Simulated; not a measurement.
# What HF and r²SCAN cost for Si2NH4ICl

Si2NH4ICl (SMILES [SiH3][N][SiH](Cl)I) has 9 atoms, and is taken here as neutral and with spin multiplicity 2. A run at the r²SCAN-D4/def2-SVP level (114 basis functions) took 21 s, on 2 threads of an Intel Xeon at 2.5 GHz (Skylake/Cascade Lake). Every run below took under a minute.

Neighbour distances: Si–I 2.51 Å, Si–Cl 2.01 Å, Si–N 1.67 to 1.69 Å, Si–H 1.45 to 1.47 Å. Single points, computed with an electronic-structure code. Settings: unrestricted. Each one ran with 2 threads of an Intel Xeon at 2.5 GHz (Skylake/Cascade Lake).

| Method | Basis | Energy (hartree) | Wall time | Notes |
| --- | --- | --- | --- | --- |
| r²SCAN-D4 | def2-SVP (114 functions) | −1393.73682 | 21 s | no search from other starts; core potential |
| HF | STO-3G (63 functions) | −7932.63624 | 22 s |  |

No cost ratio is given, since the runs differ in settings. A busy host probably lengthened the run of HF/STO-3G.

The r²SCAN-D4/def2-SVP run was launched with `dft run input.yaml --threads 2 --pin off --max-ram 4350MiB --events-out events.jsonl --progress --plain --runs-dir runs`.

Each time is the wall time of a single run on a host shared with other jobs, which makes it rough. The program was a development build of December 2026, and later builds may differ in speed. Unless noted, its times include a search for a lower state from other starts. The results hold for the settings shown, and need not be converged.
